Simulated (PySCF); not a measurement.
# How long does PBE0 take for C7H11F?

C7H11F (SMILES C=C1CCCC(F)C1) has 19 atoms, and is taken here as neutral and with spin multiplicity 1. An NMR calculation at the PBE0/pcSseg-1 level (191 basis functions) took 42 s in PySCF, on 1 thread of an Intel Xeon at 2.7 GHz. Every run below took under a minute.

Neighbour distances: C–F 1.38 Å, C–C 1.34 to 1.53 Å, C–H 1.09 to 1.11 Å. NMR calculations, run with PySCF 2.14.0 (with in-house routines). Settings: pcSseg-1 (191 functions); density fitting. Each one ran with 1 thread of an Intel Xeon at 2.7 GHz.

| Method | Mean C shielding (ppm) | Mean H shielding (ppm) | HOMO–LUMO gap (eV) | Wall time | Notes |
| --- | --- | --- | --- | --- | --- |
| PBE0 | 112.0 | 28.54 | 7.46 | 42 s | continuum solvent, tetrahydrofuran |
| WP04 | 99.4 | 28.94 | 6.47 | 42 s | continuum solvent, chloroform; also field gradients |

No cost ratio is given, since the runs differ in settings.

Times are wall-clock times, each measured once on a shared host, where other jobs can slow it. The results hold for the settings shown, and need not be converged.
